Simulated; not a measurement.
# The cost of calculations on GaGeO2F

GaGeO2F has 5 atoms, and is taken here as neutral and with spin multiplicity 1. A run at the r²SCAN-D4/def2-SVP level (106 basis functions) finished in 7.8 s, on 1 thread of an AMD EPYC (Zen 3). Every run below took under a minute.

Neighbour distances: Ge–F 1.83 Å, Ge–O 1.99 Å, Ga–O 2.04 Å, O–O 1.47 Å. Single points, run with an electronic-structure code. Each one ran with 1 thread of an AMD EPYC (Zen 3).

| Method | Basis | Energy (hartree) | HOMO–LUMO gap (eV) | Wall time | Notes |
| --- | --- | --- | --- | --- | --- |
| r²SCAN-D4 | def2-SVP (106 functions) | −4251.31913 | 3.79 | 7.8 s | no search from other starts |
| HF | STO-3G (51 functions) | −4198.29493 | – | 14 s |  |

No ratio is drawn from the two times, since the runs differ in settings.

The r²SCAN-D4/def2-SVP run was launched with `dft run input.yaml --threads 1 --pin off --max-ram 2610MiB --events-out events.jsonl --progress --plain --runs-dir runs`.

Times are wall-clock times, each measured once on a shared host, where other jobs can slow it. The program was a development build of December 2026, and later builds may differ in speed. Unless noted, its times include a search for a lower state from other starts. The results hold for the settings shown, and need not be converged.
